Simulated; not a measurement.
# What PBE0 and CCSD(T) cost for C2H4Mg

C2H4Mg (SMILES [CH2]1[CH2][Mg]1) has 7 atoms, and is taken here as neutral and with spin multiplicity 3, which need not be its ground state. A run at the CCSD(T)/def2-TZVPP level (150 basis functions) needed 35 s, on 1 thread of an Intel Xeon 6975P-C (Granite Rapids).

Neighbour distances: Mg–C 2.29 Å, C–C 1.44 Å, C–H 1.09 Å. Single points, run with an electronic-structure code. Settings: unrestricted. Hardware for each run: 1 thread of an Intel Xeon 6975P-C (Granite Rapids).
- PBE0 (def2-TZVPD, 145 functions; also forces): 4.2 s; energy −278.43687 hartree, dipole 0.43 D
- CCSD(T) (def2-TZVPP, 150 functions; 3 frozen orbitals): 35 s; energy −278.20053 hartree, correlation energy −0.56914 hartree

No ratio is drawn from the two times, since the runs differ in settings.

The CCSD(T)/def2-TZVPP run was launched with `dft run input.yaml --threads 1 --pin off --max-ram 2610MiB --events-out events.jsonl --progress --plain --runs-dir runs`.

Each time is the wall time of a single run on a shared host, where other jobs can slow it. The times of the program are those of a development build of December 2026. Unless noted, its times include a search for a lower state from other starts. The results hold for the settings shown, and need not be converged.
